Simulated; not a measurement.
C4H7F3 at 11 levels of theory: results, times and hardware

C4H7F3 (SMILES FCCC(F)CF) has 14 atoms, and is taken here as neutral and with spin multiplicity 1. A run at the CCSD(T)/def2-SVP level (133 basis functions) needed 27 s, on 4 threads of an Arm Neoverse V2.

Neighbour distances: C–F 1.38 to 1.39 Å, C–C 1.50 to 1.51 Å, C–H 1.09 to 1.10 Å. Single points, computed with an electronic-structure code. Each run used 4 threads of an Arm Neoverse V2.

Method     Basis                       Energy (hartree)  Correlation energy (hartree)  HOMO–LUMO gap (eV)  Dipole (D)  Wall time  Notes
BLYP-D4    def2-TZVPP (315 functions)  −456.26529        –                             7.94                –           3.0 s
revPBE-D4  def2-TZVPP (315 functions)  −456.22974        –                             8.00                –           3.0 s
B97M-V     def2-TZVPP (315 functions)  −456.24807        –                             8.75                –           14 s
r²SCAN-D4  def2-TZVPP (315 functions)  −456.13646        –                             8.99                1.28        7.5 s      also forces
BHLYP-D4   def2-TZVPP (315 functions)  −456.15608        –                             12.78               –           4.6 s
HSE06-D4   def2-TZVPP (315 functions)  −455.86379        –                             9.76                –           4.9 s
PBE0-D4    def2-TZVPP (315 functions)  −455.88582        –                             10.54               –           4.6 s
B2PLYP     def2-TZVPP (315 functions)  −456.04826        –                             –                   –           9.5 s      7 frozen orbitals
MP2        def2-TZVPP (315 functions)  −455.47269        −1.42349                      –                   –           6.5 s      7 frozen orbitals
RPA@PBE    def2-TZVPP (315 functions)  −456.20584        −2.23599                      –                   –           11 s       7 frozen orbitals
CCSD(T)    def2-SVP (133 functions)    −454.68642        −1.18620                      –                   –           27 s       7 frozen orbitals

On like hardware and at like settings, B2PLYP/def2-TZVPP took about 3.2 times as long as BLYP-D4/def2-TZVPP, MP2/def2-TZVPP about 2.2 times and RPA@PBE/def2-TZVPP about 3.6 times. No ratio to BLYP-D4/def2-TZVPP is drawn for r²SCAN-D4/def2-TZVPP or CCSD(T)/def2-SVP, since the runs differ in settings.

The CCSD(T)/def2-SVP run was launched with:
    dft run in.yaml --threads 4 --pin off --events-out ev --progress --plain --max-ram 11315MiB

Each time is the wall time of a single run on a shared host, where other jobs can slow it. The times of the program are those of a development build of December 2026. Unless noted, its times include a search for a lower state from other starts. The results hold for the settings shown, and need not be converged.
